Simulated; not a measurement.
The cost of calculations on C14H10O2

C14H10O2 (SMILES O=Cc1ccc(C(=O)c2ccccc2)cc1) has 26 atoms, and is taken here as neutral and with spin multiplicity 1. A run at the MP2/def2-SVP level (274 basis functions) took 15 s, on 4 threads of an Arm Neoverse V1, building on an earlier run.

Neighbour distances: C–O 1.21 to 1.22 Å, C–C 1.39 to 1.50 Å, C–H 1.09 to 1.12 Å. Single points, computed with an electronic-structure code. Settings: no search from other starts. Each one ran with 4 threads of an Arm Neoverse V1.

Method     Basis                       Energy (hartree)  Correlation energy (hartree)  HOMO–LUMO gap (eV)  Dipole (D)  Wall time  Notes
PBE-D4     def2-TZVP (556 functions)   −689.39849        –                             2.54                2.61        20 s       started from an earlier run; also forces
r²SCAN-D4  def2-TZVP (556 functions)   −689.83739        –                             2.92                –           27 s       started from an earlier run
HF         STO-3G (90 functions)       −677.10052        –                             12.18               –           1.2 s      started from an earlier run
PBE0-D4    def2-TZVP (556 functions)   −689.42922        –                             4.88                2.56        61 s       started from an earlier run; also forces
PBE0-DH    def2-mTZVP (344 functions)  −689.29835        –                             –                   –           41 s       16 frozen orbitals
MP2        def2-SVP (274 functions)    −687.35418        −2.16085                      –                   –           15 s       16 frozen orbitals; started from an earlier run

No ratio to PBE-D4/def2-TZVP is drawn for the higher levels, because of different settings or a start from an earlier run.

The MP2/def2-SVP run was launched with:
    dft run in.yaml --threads 4 --pin off --events-out ev --progress --plain --max-ram 9574MiB

Times are wall-clock times, each measured once on a shared host, where other jobs can slow it. The times of the program are those of a development build of December 2026. Results belong to these settings; their convergence is not shown here.
